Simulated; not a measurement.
# The cost of calculations on C3H4FNa

C3H4FNa has 9 atoms, and is taken here as neutral and with spin multiplicity 1. A run at the r²SCAN-D4/def2-SVP level (91 basis functions) needed 2.3 s, on 1 thread of an Intel Xeon Platinum 8259CL (Cascade Lake). Every run below took under ten seconds.

Neighbour distances include: Na–F 2.08 Å, Na–C 2.23 to 2.50 Å, C–F 1.43 Å, C–C 1.31 to 1.50 Å. Single points, run with an electronic-structure code. Each run used 1 thread of an Intel Xeon Platinum 8259CL (Cascade Lake).
- r²SCAN-D4 (def2-SVP, 91 functions; no search from other starts): 2.3 s; energy −378.44742 hartree
- HF (STO-3G, 33 functions): 0.24 s; energy −372.38365 hartree

No cost ratio is given, since the runs differ in settings.

The r²SCAN-D4/def2-SVP run was launched with `dft run input.yaml --threads 1 --pin off --max-ram 2610MiB --events-out events.jsonl --progress --plain --runs-dir runs`.

Times are wall-clock times, each measured once on a shared host, where other jobs can slow it. The times of the program are those of a development build of December 2026. Unless noted, its times include a search for a lower state from other starts. The results hold for the settings shown, and need not be converged.
